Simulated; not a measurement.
# The cost of calculations on HfH4

HfH4 has 5 atoms, and is taken here as neutral and with spin multiplicity 3, which need not be its ground state. A run at the RPA@PBE/def2-TZVPP level (112 basis functions) needed 21 s, on one NVIDIA H100 GPU and 2 threads of an AMD EPYC 7R13 (Zen 3).

Neighbour distances: Hf–H 1.85 Å. Single points, computed with an electronic-structure code. Settings: unrestricted; core potential.

| Method | Basis | Energy (hartree) | Correlation energy (hartree) | Wall time | Hardware | Notes |
| --- | --- | --- | --- | --- | --- | --- |
| PBE | def2-SVP (52 functions) | −50.17631 | – | 15 s | 1 thread, AMD EPYC 7R13 (Zen 3) |  |
| r²SCAN | def2-SVP (52 functions) | −50.17950 | – | 29 s | 1 thread, AMD EPYC 7R13 (Zen 3) |  |
| HF | def2-SVP (52 functions) | −49.55886 | – | 3.1 s | 1 thread, AMD EPYC 7R13 (Zen 3) |  |
| B3LYP | def2-SVP (52 functions) | −50.19154 | – | 19 s | 1 thread, AMD EPYC 7R13 (Zen 3) |  |
| PBE0 | def2-SVP (52 functions) | −50.13670 | – | 14 s | 1 thread, AMD EPYC 7R13 (Zen 3) |  |
| ωB97M-V | def2-SVP (52 functions) | −50.04169 | – | 39 s | 1 thread, AMD EPYC 7R13 (Zen 3) |  |
| PBE-QIDH | def2-SVP (52 functions) | −49.95272 | – | 14 s | 1 thread, AMD EPYC 7R13 (Zen 3) | 4 frozen orbitals |
| RPA@PBE | def2-SVP (52 functions) | −49.80990 | −0.30985 | 16 s | 1 thread, AMD EPYC 7R13 (Zen 3) | 4 frozen orbitals |
| RPA@PBE | def2-TZVPP (112 functions) | −49.88384 | −0.36243 | 21 s | 1 × NVIDIA H100 + 2 threads, AMD EPYC 7R13 (Zen 3) | 4 frozen orbitals |

No ratio to PBE/def2-SVP is drawn for the higher levels, because of different hardware or settings or searches for a lower state. A busy host probably lengthened the run of RPA@PBE/def2-TZVPP.

The RPA@PBE/def2-TZVPP run was launched with `dft run in.yaml --threads 2 --pin off --events-out ev --progress --plain --max-ram 24576MiB --backend cuda --devices 0, --max-vram 18GiB`.

Times are wall-clock times, each measured once on a host shared with other jobs, which makes it rough. Other jobs may have used the GPU too. The times of the program are those of a development build of December 2026. Unless noted, its times include a search for a lower state from other starts. The results hold for the settings shown, and need not be converged.
